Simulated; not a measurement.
# Timings for Ge2Si7H14S: PBE, CCSD(T) and more

Ge2Si7H14S has 24 atoms, and is taken here as neutral and with spin multiplicity 1. A run at the CCSD(T)/def2-TZVP level (418 basis functions) took 66 s, on one NVIDIA H100 GPU and 5 threads of an AMD EPYC 7R13 (Zen 3). Every run below took under five minutes.

Neighbour distances include: Ge–Ge 2.46 Å, Ge–S 2.57 Å, Ge–Si 2.40 to 2.45 Å, Si–Si 2.35 to 2.36 Å. Single points, computed with an electronic-structure code. Hardware for each run: one NVIDIA H100 GPU and 5 threads of an AMD EPYC 7R13 (Zen 3).

| Method | Basis | Energy (hartree) | Dipole (D) | Wall time | Notes |
| --- | --- | --- | --- | --- | --- |
| LDA | def2-TZVPP | −6571.36466 | 5.46 | 8.8 s | also forces |
| PBE-D4 | def2-TZVPP | −6585.41221 | 5.60 | 7.1 s | also forces |
| B97M-V | def2-TZVPP | −6585.82635 | 6.04 | 7.4 s | also forces |
| r²SCAN-D4 | def2-TZVPP | −6587.00505 | 5.75 | 5.8 s | also forces |
| B3LYP-D4 | def2-TZVPP | −6587.52772 | 5.78 | 9.2 s | also forces |
| PBE0-D4 | def2-TZVPP | −6585.75025 | 5.77 | 10 s | also forces |
| ωB97M-V | def2-TZVPP | −6586.77878 | 5.85 | 16 s | also forces |
| PBE-QIDH | def2-TZVPP | −6584.36142 | – | 21 s |  |
| MP2 | def2-TZVPP | −6580.60133 | – | 6.9 s |  |
| CCSD(T) | def2-TZVP (418 functions) | −6580.75377 | – | 66 s |  |

No ratio to PBE-D4/def2-TZVPP is drawn for the higher levels, because of different settings or a GPU on a shared host. A busy host probably lengthened the run of PBE-QIDH/def2-TZVPP.

Times are wall-clock times, each measured once on a host shared with other jobs, which makes it rough. Other jobs may have used the GPU too. The times of the program are those of a development build of December 2026. Unless noted, its times include a search for a lower state from other starts. Results belong to these settings; their convergence is not shown here.
